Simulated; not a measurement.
C2H7BO2 at 2 levels of theory: results, times and hardware

C2H7BO2 has 12 atoms, and is taken here with a charge of +1 and with spin multiplicity 2. A run at the B3LYP/6-31G* level (89 basis functions) took 41 s, on 1 thread of an Arm Neoverse V1.

Neighbour distances include: C–O 1.41 Å, B–O 1.36 to 1.37 Å, B–C 1.57 Å, O–H 0.96 Å. Single points, run with an electronic-structure code. Settings: unrestricted. Each one ran with 1 thread of an Arm Neoverse V1.

Method  Basis                  Energy (hartree)  Wall time
HF      3-21G (59 functions)   −252.57000        4.2 s
B3LYP   6-31G* (89 functions)  −255.44326        41 s

No cost ratio is given, since the runs differ in settings.

The B3LYP/6-31G* run was launched with:
    dft run job.yaml --threads 1 --pin off --max-ram 2610MiB --events-out events.jsonl --progress --plain --runs-dir runs

Times are wall-clock times, each measured once on a shared host, where other jobs can slow it. The program was a development build of December 2026, and later builds may differ in speed. Unless noted, its times include a search for a lower state from other starts. The results hold for the settings shown, and need not be converged.
